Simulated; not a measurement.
# The cost of calculations on C5H4BNS

C5H4BNS (SMILES Bc1ccc(C#N)s1) has 12 atoms, and is taken here as neutral and with spin multiplicity 1. A run at the CCSD(T)/def2-SVP level (136 basis functions) needed 43 s, on 2 threads of an Arm Neoverse V2.

Neighbour distances include: C–S 1.74 to 1.75 Å, C–N 1.18 Å, C–C 1.40 to 1.42 Å, B–C 1.53 Å. Single points, computed with an electronic-structure code. Each run used 2 threads of an Arm Neoverse V2.
- MP2 (def2-TZVPP, 315 functions; 12 frozen orbitals): 17 s; energy −669.64155 hartree, correlation energy −1.23971 hartree
- CCSD(T) (def2-SVP, 136 functions; 12 frozen orbitals): 43 s; energy −669.06136 hartree, correlation energy −1.10173 hartree

No ratio is drawn from the two times, since the runs differ in settings.

Another geometry was used too. Neighbour distances include: C–S 1.73 to 1.74 Å, C–N 1.15 Å, C–C 1.38 to 1.40 Å, B–C 1.52 Å. Single point, computed with an electronic-structure code. Settings: def2-SVP (136 functions); no search from other starts. r²SCAN-D4 took 3.6 s on 2 threads of an Arm Neoverse V2. Result: energy −670.17979 hartree, HOMO–LUMO gap 3.53 eV.

The CCSD(T)/def2-SVP run was launched with `dft run input.yaml --threads 2 --pin off --max-ram 5220MiB --events-out events.jsonl --progress --plain --runs-dir runs`.

Times are wall-clock times, each measured once on a shared host, where other jobs can slow it. The times of the program are those of a development build of December 2026. Unless noted, its times include a search for a lower state from other starts. The results hold for the settings shown, and need not be converged.
